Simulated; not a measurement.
# The cost of calculations on Al32O47

The system is a supercell of composition Al32O47. A run at the HSE06 level (79 atoms, 1×1×1 k mesh) finished in 8.7 s, on one NVIDIA H100 GPU and 4 threads of an AMD EPYC 7R13 (Zen 3), building on an earlier run. Every run below took under ten seconds.

Cell: 79 atoms, edges of 10.361 Å, angles of 55.3°, 8.87 Å³ per atom. Single points with forces, run with an electronic-structure code. Settings: no spin polarisation. Each run used one NVIDIA H100 GPU and 4 threads of an AMD EPYC 7R13 (Zen 3).
- PBE (plane waves to 420 eV with PAW (an earlier set); 2×2×2 shifted mesh; started from an earlier run; also populations and analysis of states): 6.4 s; gap 3.87 eV, largest force 0.091 eV/Å
- r²SCAN (plane waves to 500 eV with PAW (an earlier set); 1×1×1 mesh): 2.5 s; gap 4.52 eV, largest force 0.218 eV/Å
- HSE06 (plane waves to 420 eV with PAW (an earlier set); 1×1×1 mesh; started from an earlier run; also populations and analysis of states): 8.7 s; gap 5.10 eV, largest force 0.244 eV/Å

No ratio to PBE is drawn for r²SCAN or HSE06, since the runs differ in settings.

Times are wall-clock times, each measured once on a shared host, where other jobs can slow it. Other jobs may have used the GPU too. The times of the program are those of a development build of December 2026. Gaps lie between the cell's highest filled and lowest empty level on the k mesh. The 1×1×1 mesh is coarse, and a denser one would cost more. The results hold for the settings shown, and need not be converged.
